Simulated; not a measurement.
# C4H8OS2 at 3 levels of theory: results, times and hardware

C4H8OS2 (SMILES C1COCSSC1) has 15 atoms, and is taken here as neutral and with spin multiplicity 1. A run at the CCSD(T)/def2-SVP level (146 basis functions) finished in 22 s, on 4 threads of an Intel Xeon Platinum 8175M (Skylake).

Neighbour distances include: S–S 2.06 Å, C–S 1.82 to 1.85 Å, C–O 1.37 to 1.41 Å, C–C 1.52 Å. Single points, computed with an electronic-structure code. Each one ran with 4 threads of an Intel Xeon Platinum 8175M (Skylake).
- MP2 (def2-TZVPP, 351 functions; 15 frozen orbitals): 14 s; energy −1027.41537 hartree, correlation energy −1.26607 hartree
- CCSD(T) (def2-SVP, 146 functions; 15 frozen orbitals): 22 s; energy −1026.71387 hartree, correlation energy −1.10823 hartree

No ratio is drawn from the two times, since the runs differ in settings.

Another geometry was used too. Neighbour distances include: S–S 2.02 Å, C–S 1.84 to 1.87 Å, C–O 1.37 to 1.42 Å, C–C 1.52 to 1.53 Å. Single point, run with an electronic-structure code. Settings: def2-SVP (146 functions); no search from other starts. r²SCAN-D4 took 1.9 s on 4 threads of an Intel Xeon Platinum 8175M (Skylake). Result: energy −1028.23219 hartree.

The CCSD(T)/def2-SVP run was launched with `dft run input.yaml --threads 4 --pin off --max-ram 7830MiB --events-out events.jsonl --progress --plain --runs-dir runs`.

Times are wall-clock times, each measured once on a host shared with other jobs, which makes it rough. The program was a development build of December 2026, and later builds may differ in speed. Unless noted, its times include a search for a lower state from other starts. Results belong to these settings; their convergence is not shown here.
